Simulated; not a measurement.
C2H11AsSi: results and run times by method

C2H11AsSi has 15 atoms, and is taken here as neutral and with spin multiplicity 1. A run at the CCSD(T)/def2-TZVPP level (306 basis functions) took 4.5 min, on 8 threads of an Intel Xeon at 2.5 GHz. Every run below took under five minutes.

Neighbour distances include: Si–As 2.72 Å, Si–C 1.87 to 1.88 Å, As–H 1.52 to 1.74 Å, Si–H 1.49 Å. No bond of normal length joins C2H10AsSi and H, which come within 1.04 Å. The geometry comes from a search for a transition state. Single points, computed with an electronic-structure code. Each run used 8 threads of an Intel Xeon at 2.5 GHz.

Method     Basis                       Energy (hartree)  Correlation energy (hartree)  HOMO–LUMO gap (eV)  Wall time  Notes
LDA        def2-TZVPP (306 functions)  −2602.88168       –                             –                   2.7 s
PBE-D4     def2-TZVPP (306 functions)  −2607.54620       –                             –                   4.5 s
B97M-V     def2-TZVPP (306 functions)  −2607.66455       –                             –                   11 s
r²SCAN-D4  def2-TZVPP (306 functions)  −2608.06034       –                             –                   5.5 s
HF         STO-3G (48 functions)       −2575.91210       –                             –                   0.40 s
B3LYP-D4   def2-TZVPP (306 functions)  −2608.23909       –                             –                   5.0 s
PBE0-D4    def2-TZVPP (306 functions)  −2607.65344       –                             5.54                5.5 s
ωB97M-V    def2-TZVPP (306 functions)  −2607.91303       –                             –                   12 s
B2PLYP     def2-TZVPP (306 functions)  −2607.55431       –                             –                   9.5 s      16 frozen orbitals
MP2        def2-QZVPP (603 functions)  −2606.37741       −1.14236                      –                   49 s       16 frozen orbitals
RPA@PBE    def2-TZVPP (306 functions)  −2606.52646       −1.41150                      –                   8.0 s      16 frozen orbitals
CCSD(T)    def2-TZVPP (306 functions)  −2606.09325       −0.91668                      –                   4.5 min    16 frozen orbitals

On like hardware and at like settings, B2PLYP/def2-TZVPP took about 2.1 times as long as PBE-D4/def2-TZVPP, RPA@PBE/def2-TZVPP about 1.8 times and CCSD(T)/def2-TZVPP about 59 times. No ratio to PBE-D4/def2-TZVPP is drawn for MP2/def2-QZVPP, since the runs differ in settings.

The CCSD(T)/def2-TZVPP run was launched with:
    dft run in.yaml --threads 8 --pin off --events-out ev --progress --plain --max-ram 19148MiB

Times are wall-clock times, each measured once on a host shared with other jobs, which makes it rough. The times of the program are those of a development build of December 2026. Unless noted, its times include a search for a lower state from other starts. Results belong to these settings; their convergence is not shown here.
